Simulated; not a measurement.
Timings for C5H6O3S: HF and r²SCAN

C5H6O3S (SMILES C#CCC1COS(=O)O1) has 15 atoms, and is taken here as neutral and with spin multiplicity 1. A run at the r²SCAN-D4/def2-SVP level (160 basis functions) finished in 2.0 s, on 4 threads of an Arm Neoverse V2. Every run below took under ten seconds.

Neighbour distances: S–O 1.43 to 1.68 Å, C–O 1.40 Å, C–C 1.20 to 1.55 Å, C–H 1.05 to 1.10 Å. Single points, computed with an electronic-structure code. Hardware for each run: 4 threads of an Arm Neoverse V2.

Method     Basis                     Energy (hartree)  Wall time  Notes
r²SCAN-D4  def2-SVP (160 functions)  −817.17111        2.0 s      no search from other starts
HF         STO-3G (55 functions)     −804.93801        0.22 s

No ratio is drawn from the two times, since the runs differ in settings.

The r²SCAN-D4/def2-SVP run was launched with:
    dft run input.yaml --threads 4 --pin off --max-ram 7830MiB --events-out events.jsonl --progress --plain --runs-dir runs

Each time is the wall time of a single run on a host shared with other jobs, which makes it rough. The program was a development build of December 2026, and later builds may differ in speed. Unless noted, its times include a search for a lower state from other starts. Results belong to these settings; their convergence is not shown here.
